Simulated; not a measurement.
# Sr3Fe2O5Cl2: results and run times by method

The system is a crystal of composition Sr3Fe2O5Cl2. A run at the r²SCAN+U level (12 atoms, 8×8×8 k mesh) finished in 24 s, on 4 threads of an Intel Xeon 6975P-C (Granite Rapids). Every run below took under five minutes.

Cell: 12 atoms, space group I4/mmm, edges of 12.215 Å, angles of 161.4°, 161.4° and 26.4°, 15.40 Å³ per atom. Single points with forces and stress, computed with an electronic-structure code.
- PBE (plane waves to 420 eV with PAW; 10×10×10 mesh; spin-polarised): 72 s on 4 threads of an Arm Neoverse V2; no gap, pressure 0.8 GPa, largest force 0.902 eV/Å, net moment 7.73 μB
- r²SCAN+U (plane waves to 500 eV with PAW (an earlier set); 8×8×8 mesh; U = 3.1 eV on Fe; no spin polarisation): 24 s on 4 threads of an Intel Xeon 6975P-C (Granite Rapids); no gap, pressure −5.6 GPa, largest force 0.293 eV/Å

No ratio is drawn from the two times, since the runs differ in hardware and settings.

The r²SCAN+U run was launched with `dft run input.yaml --threads 4 --pin off --max-ram 10240MiB --backend cpu --events-out ev --progress --plain --runs-dir out`.

Each time is the wall time of a single run on a host shared with other jobs, which makes it rough. The times of the program are those of a development build of December 2026. With spin, its times can include a search for a lower state. Some runs may not have reached the lowest state. The results hold for the settings shown, and need not be converged.
